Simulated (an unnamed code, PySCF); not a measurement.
# C5H8Cl2O: results and run times by method

C5H8Cl2O (SMILES ClC(Cl)C1CCOC1) has 16 atoms, and is taken here as neutral and with spin multiplicity 1. An NMR calculation at the PBE0/pcSseg-1 level (190 basis functions) finished in PySCF.

Neighbour distances: C–Cl 1.78 Å, C–O 1.40 to 1.41 Å, C–C 1.52 to 1.54 Å, C–H 1.09 to 1.10 Å. Single points, run with the unnamed code. Each one ran with 4 threads of an Arm Neoverse V2.
- r²SCAN-D4 (def2-SVP, 160 functions; no search from other starts): 2.0 s; energy −1190.25802 hartree
- HF (STO-3G, 56 functions): 0.22 s; energy −1174.71806 hartree

No cost ratio is given, since the runs differ in settings.

Another geometry was used too. Neighbour distances: C–Cl 1.78 Å, C–O 1.40 to 1.41 Å, C–C 1.53 to 1.54 Å, C–H 1.09 to 1.10 Å. NMR calculation, run with PySCF 2.14.0 (with in-house routines). Settings: pcSseg-1 (190 functions); density fitting; PBE0. Result: mean C shielding 121.1 ppm, mean H shielding 28.16 ppm, HOMO–LUMO gap 7.68 eV.

The r²SCAN-D4/def2-SVP run was launched with `dft run input.yaml --threads 4 --pin off --max-ram 7830MiB --events-out events.jsonl --progress --plain --runs-dir runs`.

Each time is the wall time of a single run on a shared host, where other jobs can slow it. The times of the unnamed code are those of a development build of December 2026. Unless noted, its times include a search for a lower state from other starts. Results belong to these settings; their convergence is not shown here.
